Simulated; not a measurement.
# C4H2BrNO at 3 levels of theory: results, times and hardware

C4H2BrNO (SMILES N#CCC(Br)=C=O) has 9 atoms, and is taken here as neutral and with spin multiplicity 1. A run at the CCSD(T)/def2-SVP level (126 basis functions) needed 27 s, on 2 threads of an Intel Xeon at 2.7 GHz. Every run below took under a minute.

Neighbour distances include: C–Br 1.90 Å, C–O 1.17 Å, C–N 1.16 Å, C–C 1.32 to 1.50 Å. Single points, computed with an electronic-structure code. Hardware for each run: 2 threads of an Intel Xeon at 2.7 GHz.
- MP2 (def2-TZVPP, 262 functions; 15 frozen orbitals): 12 s; energy −2855.71890 hartree, correlation energy −1.30500 hartree
- CCSD(T) (def2-SVP, 126 functions; 15 frozen orbitals): 27 s; energy −2854.90532 hartree, correlation energy −1.13688 hartree

No ratio is drawn from the two times, since the runs differ in settings.

Another geometry was used too. Neighbour distances include: C–Br 1.93 Å, C–O 1.16 Å, C–N 1.14 Å, C–C 1.30 to 1.50 Å. Single point, computed with an electronic-structure code. Settings: def2-SVP (126 functions); no search from other starts. r²SCAN-D4 took 1.9 s on 2 threads of an Intel Xeon at 2.7 GHz. Result: energy −2857.00251 hartree.

The CCSD(T)/def2-SVP run was launched with `dft run input.yaml --threads 2 --pin off --max-ram 4350MiB --events-out events.jsonl --progress --plain --runs-dir runs`.

Each time is the wall time of a single run on a host shared with other jobs, which makes it rough. The times of the program are those of a development build of December 2026. Unless noted, its times include a search for a lower state from other starts. Results belong to these settings; their convergence is not shown here.
